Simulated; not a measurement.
# Timings for CrPtO: PBE and r²SCAN

The system is a crystal of composition CrPtO. A run at the r²SCAN level (3 atoms, 12×12×12 k mesh) needed 2.9 min, on 1 thread of an Intel Xeon Platinum 8375C (Ice Lake). Every run below took under five minutes.

Cell: 3 atoms, space group R3m, edges of 5.659 Å, angles of 29.4°, 12.86 Å³ per atom. Single points with forces, stress and populations, run with an electronic-structure code. Settings: a 12×12×12 k mesh; spin-polarised. Hardware for each run: 1 thread of an Intel Xeon Platinum 8375C (Ice Lake).
- PBE (plane waves to 420 eV with PAW; started from an earlier run; also bands on a path, DOS, Bader charges and fields on a grid): 3.2 min; no gap, pressure 0.0 GPa, largest force 0.005 eV/Å, net moment 3.02 μB
- r²SCAN (plane waves to 500 eV with PAW): 2.9 min; no gap, pressure −3.5 GPa, largest force 0.025 eV/Å, net moment 3.09 μB

No cost ratio is given, since the runs differ in settings.

The r²SCAN run was launched with `dft run input.yaml --threads 1 --pin off --max-ram 2560MiB --backend cpu --events-out ev --progress --plain --runs-dir out`.

Each time is the wall time of a single run on a shared host, where other jobs can slow it. The times of the program are those of a development build of December 2026. With spin, its times can include a search for a lower state. Some runs may not have reached the lowest state. The results hold for the settings shown, and need not be converged.
